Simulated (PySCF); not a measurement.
# Timings for C4H8F3O2: LDA and PBE0

C4H8F3O2 (SMILES C[O+](C)COC(F)(F)F) has 17 atoms, and is taken here with a charge of +1 and with spin multiplicity 1. An NMR calculation at the PBE0/def2-SVPD level (259 basis functions) needed 36 s in PySCF, on 1 thread of an Intel Xeon Platinum 8488C (Sapphire Rapids). Every run below took under a minute.

Neighbour distances: C–F 1.31 to 1.33 Å, C–O 1.36 to 1.46 Å, C–H 1.09 to 1.10 Å. NMR calculations with field gradients, computed with PySCF 2.14.0 (with in-house routines). Settings: density fitting. Hardware for each run: 1 thread of an Intel Xeon Platinum 8488C (Sapphire Rapids).
- LDA (pcSseg-1, 193 functions): 30 s; mean C shielding 79.4 ppm, mean H shielding 26.07 ppm, HOMO–LUMO gap 6.99 eV
- PBE0 (def2-SVPD, 259 functions; continuum solvent, dimethylsulfoxide): 36 s; mean C shielding 103.0 ppm, mean H shielding 26.67 ppm, HOMO–LUMO gap 10.64 eV

No ratio is drawn from the two times, since the runs differ in settings.

Times are wall-clock times, each measured once on a shared host, where other jobs can slow it. The results hold for the settings shown, and need not be converged.
